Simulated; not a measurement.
# What PBEsol and r²SCAN cost for LiAgF4

The system is a crystal of composition LiAgF4. A relaxation of cell and atoms at the r²SCAN+rVV10 level (6 atoms, 6×6×6 k mesh) finished in 4.1 min, on 2 threads of an Intel Xeon at 2.5 GHz (Skylake/Cascade Lake). Every run below took under five minutes.

Starting cell: 6 atoms, space group I-4, edges of 4.983 Å, angles of 104.2°, 104.2° and 120.6°, 15.42 Å³ per atom. Relaxation of cell and atoms, computed with an electronic-structure code. Settings: plane waves to 500 eV with PAW; a 6×6×6 k mesh; no spin polarisation. r²SCAN+rVV10 took 4.1 min on 2 threads of an Intel Xeon at 2.5 GHz (Skylake/Cascade Lake). Result: relaxed volume 12.88 Å³/atom, gap 2.33 eV.

Starting cell: 6 atoms, space group P1, edges of 5.006, 4.964 and 5.005 Å, angles of 104°, 104.1° and 120.7°, 15.53 Å³ per atom. Relaxation of cell and atoms, run with an electronic-structure code. Settings: plane waves to 420 eV with PAW; a 4×4×4 k mesh; no spin polarisation. PBEsol took 90 s on 2 threads of an Intel Xeon at 2.5 GHz (Skylake/Cascade Lake). Result: relaxed volume 15.47 Å³/atom, gap 2.07 eV.

The r²SCAN+rVV10 run was launched with `dft run input.yaml --threads 2 --pin off --max-ram 2211MiB --backend cpu --events-out ev --progress --plain --runs-dir out`.

Each time is the wall time of a single run on a host shared with other jobs, which makes it rough. The times of the program are those of a development build of December 2026. Gaps are read on the k mesh, which can miss the band edges. The results hold for the settings shown, and need not be converged.
